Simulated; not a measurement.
# The cost of calculations on HF2

HF2 has 3 atoms, and is taken here as neutral and with spin multiplicity 2. A run at the PBE0-D4/def2-SVPD level (54 basis functions) finished in 0.83 s, on 1 thread of an Arm Neoverse V2. Every run below took under ten seconds.

Neighbour distances: F–F 1.01 Å, F–H 1.06 Å. Single points with forces, run with an electronic-structure code. Settings: unrestricted. Each one ran with 1 thread of an Arm Neoverse V2.
- HF (def2-TZVPD, 89 functions): 0.50 s; energy −198.92553 hartree, dipole 1.98 D
- PBE0-D4 (def2-SVPD, 54 functions): 0.83 s; energy −199.32071 hartree, dipole 1.80 D

No ratio is drawn from the two times, since the runs differ in settings.

The PBE0-D4/def2-SVPD run was launched with `dft run input.yaml --threads 1 --pin off --max-ram 2560MiB --backend cpu --events-out ev --progress --plain --runs-dir out`.

Each time is the wall time of a single run on a shared host, where other jobs can slow it. The program was a development build of December 2026, and later builds may differ in speed. Unless noted, its times include a search for a lower state from other starts. Results belong to these settings; their convergence is not shown here.
